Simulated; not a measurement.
# What PBE and r²SCAN cost for CsLa

The system is a crystal of composition CsLa. A run at the r²SCAN level (2 atoms, 8×8×8 k mesh) needed 15 s, on 1 thread of an Arm Neoverse V1. Every run below took under a minute.

Cell: 2 atoms, space group Pm-3m, edges of 4.372 Å, angles of 90°, 41.79 Å³ per atom. Single points with forces, stress and bands on a path, run with an electronic-structure code. Settings: an 8×8×8 k mesh; no spin polarisation. Hardware for each run: 1 thread of an Arm Neoverse V1.

| Method | Basis | Gap (eV) | Pressure (GPa) | Wall time | Notes |
| --- | --- | --- | --- | --- | --- |
| PBE | all-electron LAPW | none | 2.7 | 15 s |  |
| PBEsol | all-electron LAPW | none | 1.0 | 15 s |  |
| r²SCAN | PAW, 500 eV | none | 2.8 | 15 s | also fields on a grid and field gradients |

No ratio to PBE is drawn for r²SCAN, since the runs differ in settings.

The r²SCAN run was launched with `dft run input.yaml --threads 1 --pin off --max-ram 2048MiB --backend cpu --events-out ev --progress --plain --runs-dir out`.

Times are wall-clock times, each measured once on a shared host, where other jobs can slow it. The program was a development build of December 2026, and later builds may differ in speed. Results belong to these settings; their convergence is not shown here.
